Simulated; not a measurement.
# What PBE and CCSD(T) cost for BSiNH5

BSiNH5 (SMILES [NH]B[SiH3]) has 8 atoms, and is taken here as neutral and with spin multiplicity 2. A run at the CCSD(T)/def2-TZVPP level (174 basis functions) finished in 31 s, on 2 threads of an AMD EPYC 9R45 (Zen 5).

Neighbour distances include: B–Si 2.06 Å, B–N 1.31 Å, Si–H 1.49 Å, N–H 1.00 Å. Single points, run with an electronic-structure code. Settings: def2-TZVPP (174 functions); unrestricted. Hardware for each run: 2 threads of an AMD EPYC 9R45 (Zen 5).
- PBE-D4: 1.1 s; energy −371.83028 hartree
- r²SCAN-D4: 1.8 s; energy −372.01635 hartree
- B3LYP-D4: 1.4 s; energy −372.13214 hartree
- PBE0-D4: 1.4 s; energy −371.86587 hartree
- ωB97M-V: 3.8 s; energy −372.01808 hartree
- CCSD(T) (7 frozen orbitals): 31 s; energy −371.45804 hartree, correlation energy −0.47885 hartree

No ratio to PBE-D4 is drawn for the higher levels, because of different settings or searches for a lower state.

The CCSD(T) run was launched with `dft run in.yaml --threads 2 --pin off --events-out ev --progress --plain --max-ram 4352MiB`.

Times are wall-clock times, each measured once on a host shared with other jobs, which makes it rough. The times of the program are those of a development build of December 2026. Unless noted, its times include a search for a lower state from other starts. The results hold for the settings shown, and need not be converged.
